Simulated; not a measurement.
# The cost of calculations on B3P3

B3P3 has 6 atoms, and is taken here with a charge of +1 and with spin multiplicity 2. A run at the MP2/def2-TZVP level (204 basis functions) needed 3.8 s, on 4 threads of an Arm Neoverse V2, building on an earlier run. Every run below took under a minute.

Neighbour distances: B–P 1.82 to 1.85 Å, B–B 1.87 to 1.89 Å. Single points, run with an electronic-structure code. Settings: unrestricted; no search from other starts. Hardware for each run: 4 threads of an Arm Neoverse V2.

| Method | Basis | Energy (hartree) | Correlation energy (hartree) | Wall time | Notes |
| --- | --- | --- | --- | --- | --- |
| PBE-D4 | def2-TZVP (204 functions) | −1097.74071 | – | 4.3 s | started from an earlier run; also forces |
| r²SCAN-D4 | def2-TZVP (204 functions) | −1098.18751 | – | 9.0 s | started from an earlier run |
| HF | STO-3G (42 functions) | −1083.61767 | – | 0.20 s |  |
| B3LYP-D4 | def2-TZVP (204 functions) | −1098.36390 | – | 6.5 s | started from an earlier run |
| PBE0-D4 | def2-TZVP (204 functions) | −1097.82205 | – | 6.0 s | started from an earlier run |
| ωB97X-V | def2-TZVP (204 functions) | −1098.09838 | – | 18 s | started from an earlier run |
| MP2 | def2-TZVP (204 functions) | −1096.59878 | −0.62699 | 3.8 s | 18 frozen orbitals; started from an earlier run |

No ratio to PBE-D4/def2-TZVP is drawn for the higher levels, since the runs differ in settings. ⟨S²⟩ of the unrestricted determinant reaches 1.93, against 0.75 for a pure spin state.

The MP2/def2-TZVP run was launched with `dft run in.yaml --threads 4 --pin off --events-out ev --progress --plain --max-ram 4787MiB`.

Times are wall-clock times, each measured once on a shared host, where other jobs can slow it. The program was a development build of December 2026, and later builds may differ in speed. Results belong to these settings; their convergence is not shown here.
